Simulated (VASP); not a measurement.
# Al18H: results and run times by method

The system is a slab of composition Al18H. A run at the r²SCAN level (19 atoms, 2×3×1 k mesh) finished in 12 min in VASP, with 1 MPI rank on an Intel Xeon.

Cell: 19 atoms, edges of 12.150, 5.728 and 15.864 Å, angles of 90°. Single point with forces and stress, run with VASP 6.6.1. Settings: plane waves to 400 eV with PAW (Al, H); a 2×4×1 k mesh; no spin polarisation. LDA took 4.9 min with 1 MPI rank on an AMD EPYC (Zen 5). Result: no gap, largest force 0.070 eV/Å.

Another structure of this composition: 19 atoms, edges of 12.150, 5.728 and 13.864 Å, angles of 90°. Single point with forces and stress, computed with VASP 6.6.1. Settings: plane waves to 440 eV with PAW (Al, H); a 2×3×1 k mesh; no spin polarisation. r²SCAN took 12 min with 1 MPI rank on an Intel Xeon. Result: no gap, largest force 0.239 eV/Å.

The time of r²SCAN includes a first step with PBE, which took 4.0 min.

Each step of the r²SCAN run was launched with `mpirun -np 1 vasp_std > vasp.out`.

Each time is the wall time of a single run on a host shared with other jobs, which makes it rough. The 2×3×1 mesh is coarse, and a denser one would cost more. The results hold for the settings shown, and need not be converged.
